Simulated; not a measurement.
# C12H24Br3O3Sc at 6 levels of theory: results, times and hardware

C12H24Br3O3Sc has 43 atoms, and is taken here as neutral and with spin multiplicity 1. A run at the MP2/def2-SVP level (457 basis functions) finished in 4.6 s, on one NVIDIA H100 GPU and 4 threads of an AMD EPYC 7R13 (Zen 3), building on an earlier run. Every run below took under ten seconds.

Neighbour distances include: Sc–Br 2.52 to 2.59 Å, Sc–O 2.18 to 2.27 Å, C–O 1.45 to 1.46 Å, C–C 1.52 to 1.53 Å. Single points, run with an electronic-structure code. Settings: no search from other starts. Hardware for each run: one NVIDIA H100 GPU and 4 threads of an AMD EPYC 7R13 (Zen 3).
- PBE-D4 (def2-TZVP, 798 functions; density fitting; started from an earlier run; also forces): 4.9 s; energy −9178.90865 hartree, HOMO–LUMO gap 3.49 eV, dipole 6.96 D
- r²SCAN-D4 (def2-TZVP, 798 functions; density fitting; started from an earlier run): 4.4 s; energy −9180.68912 hartree, HOMO–LUMO gap 3.89 eV
- HF (STO-3G, 171 functions): 1.9 s; energy −9071.24858 hartree, HOMO–LUMO gap 15.85 eV
- PBE0-D4 (def2-TZVP, 798 functions; density fitting; started from an earlier run): 4.4 s; energy −9179.28961 hartree, HOMO–LUMO gap 5.71 eV
- ωB97M-V (def2-TZVP, 798 functions; density fitting; started from an earlier run): 8.1 s; energy −9180.37000 hartree, HOMO–LUMO gap 9.91 eV
- MP2 (def2-SVP, 457 functions; 47 frozen orbitals; started from an earlier run): 4.6 s; energy −9171.95644 hartree, correlation energy −3.18138 hartree

No ratio to PBE-D4/def2-TZVP is drawn for the higher levels, since the runs differ in settings.

The MP2/def2-SVP run was launched with `dft run in.yaml --threads 4 --pin off --events-out ev --progress --plain --max-ram 46080MiB --backend cuda --devices 0, --max-vram 37GiB`.

Each time is the wall time of a single run on a host shared with other jobs, which makes it rough. Other jobs may have used the GPU too. The times of the program are those of a development build of December 2026. The results hold for the settings shown, and need not be converged.
